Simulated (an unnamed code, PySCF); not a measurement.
# What r²SCAN and CCSD(T) cost for C4H6N2OSe

C4H6N2OSe (SMILES CC(O)c1cn[se]n1) has 14 atoms, and is taken here as neutral and with spin multiplicity 1. A run at the CCSD(T)/def2-SVP level (160 basis functions) needed 66 s in the unnamed code, on 4 threads of an Arm Neoverse V2.

Neighbour distances include: N–Se 1.81 Å, C–O 1.40 Å, C–N 1.31 Å, C–C 1.45 to 1.53 Å. Single points, computed with the unnamed code. Each one ran with 4 threads of an Arm Neoverse V2.
- MP2 (def2-TZVPP, 349 functions; 16 frozen orbitals): 14 s; energy −2740.23152 hartree, correlation energy −1.57533 hartree
- CCSD(T) (def2-SVP, 160 functions; 16 frozen orbitals): 66 s; energy −2739.33592 hartree, correlation energy −1.37861 hartree

No ratio is drawn from the two times, since the runs differ in settings.

Another geometry was used too. Neighbour distances include: N–Se 1.76 to 1.77 Å, C–O 1.40 Å, C–N 1.31 Å, C–C 1.42 to 1.54 Å. TDDFT calculation with polarisability and fields on a grid, computed with PySCF 2.14.0 (with in-house routines). Settings: def2-SVPD (232 functions); density fitting; PBE0 (6 singlets and 2 triplets). Result: lowest singlet excitation 4.69 eV, HOMO–LUMO gap 5.69 eV.

Another geometry was used too. Neighbour distances include: N–Se 1.76 Å, C–O 1.40 Å, C–N 1.31 Å, C–C 1.42 to 1.54 Å. Single point, run with the unnamed code. Settings: def2-SVP (160 functions); no search from other starts. r²SCAN-D4 took 2.5 s on 4 threads of an Arm Neoverse V2. Result: energy −2741.54874 hartree.

The CCSD(T)/def2-SVP run was launched with `dft run input.yaml --threads 4 --pin off --max-ram 7830MiB --events-out events.jsonl --progress --plain --runs-dir runs`.

Each time is the wall time of a single run on a shared host, where other jobs can slow it. The times of the unnamed code are those of a development build of December 2026. Unless noted, its times include a search for a lower state from other starts. The results hold for the settings shown, and need not be converged.
